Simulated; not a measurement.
The cost of calculations on NaHg2

The system is a crystal of composition NaHg2. A relaxation of cell and atoms at the r²SCAN level (3 atoms, 4×4×4 k mesh) took 21 s, on 1 thread of an Arm Neoverse V2.

Starting cell: 3 atoms, space group Fm-3m, edges of 4.628 Å, angles of 60°, 23.36 Å³ per atom. Relaxations of cell and atoms, computed with an electronic-structure code. Settings: a 4×4×4 k mesh; no spin polarisation. Hardware for each run: 1 thread of an Arm Neoverse V2.

Method  Basis        Relaxed volume (Å³/atom)  Gap (eV)  Wall time
PBE     PAW, 420 eV  31.41                     none      7.5 s
r²SCAN  PAW, 500 eV  29.85                     none      21 s

No cost ratio is given, since the runs differ in settings.

The r²SCAN run was launched with:
    dft run input.yaml --threads 1 --pin off --max-ram 3072MiB --backend cpu --events-out ev --progress --plain --runs-dir out

Each time is the wall time of a single run on a host shared with other jobs, which makes it rough. The program was a development build of December 2026, and later builds may differ in speed. The results hold for the settings shown, and need not be converged.
